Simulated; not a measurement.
# C4H8N2Si at 2 levels of theory: results, times and hardware

C4H8N2Si (SMILES Cn1ccnc1[SiH3]) has 15 atoms, and is taken here as neutral and with spin multiplicity 1. A run at the r²SCAN-D4/def2-SVP level (142 basis functions) took 9.1 s, on 2 threads of an Intel Xeon at 2.5 GHz (Skylake/Cascade Lake). Every run below took under ten seconds.

Neighbour distances include: Si–C 1.87 Å, C–N 1.32 to 1.43 Å, C–C 1.37 Å, Si–H 1.46 to 1.47 Å. Single points, computed with an electronic-structure code. Each run used 2 threads of an Intel Xeon at 2.5 GHz (Skylake/Cascade Lake).

| Method | Basis | Energy (hartree) | HOMO–LUMO gap (eV) | Wall time | Notes |
| --- | --- | --- | --- | --- | --- |
| r²SCAN-D4 | def2-SVP (142 functions) | −555.75577 | 5.05 | 9.1 s | no search from other starts |
| HF | STO-3G (47 functions) | −547.35204 | – | 1.7 s |  |

No cost ratio is given, since the runs differ in settings.

The r²SCAN-D4/def2-SVP run was launched with `dft run input.yaml --threads 2 --pin off --max-ram 5220MiB --events-out events.jsonl --progress --plain --runs-dir runs`.

Times are wall-clock times, each measured once on a host shared with other jobs, which makes it rough. The program was a development build of December 2026, and later builds may differ in speed. Unless noted, its times include a search for a lower state from other starts. The results hold for the settings shown, and need not be converged.
